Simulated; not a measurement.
C5H4O2Se at 2 levels of theory: results, times and hardware

C5H4O2Se (SMILES O=CC1=C[Se]C=CO1) has 12 atoms, and is taken here as neutral and with spin multiplicity 1. A run at the r²SCAN-D4/def2-SVP level (150 basis functions) finished in 2.5 s, on 4 threads of an Arm Neoverse V1. Every run below took under ten seconds.

Neighbour distances: C–Se 1.87 to 1.93 Å, C–O 1.21 to 1.38 Å, C–C 1.32 to 1.47 Å, C–H 1.08 to 1.10 Å. Single points, run with an electronic-structure code. Each one ran with 4 threads of an Arm Neoverse V1.

Method     Basis                     Energy (hartree)  Wall time  Notes
r²SCAN-D4  def2-SVP (150 functions)  −2744.13300       2.5 s      no search from other starts
HF         STO-3G (57 functions)     −2710.50812       0.30 s

No ratio is drawn from the two times, since the runs differ in settings.

The r²SCAN-D4/def2-SVP run was launched with:
    dft run input.yaml --threads 4 --pin off --max-ram 7830MiB --events-out events.jsonl --progress --plain --runs-dir runs

Each time is the wall time of a single run on a shared host, where other jobs can slow it. The times of the program are those of a development build of December 2026. Unless noted, its times include a search for a lower state from other starts. Results belong to these settings; their convergence is not shown here.
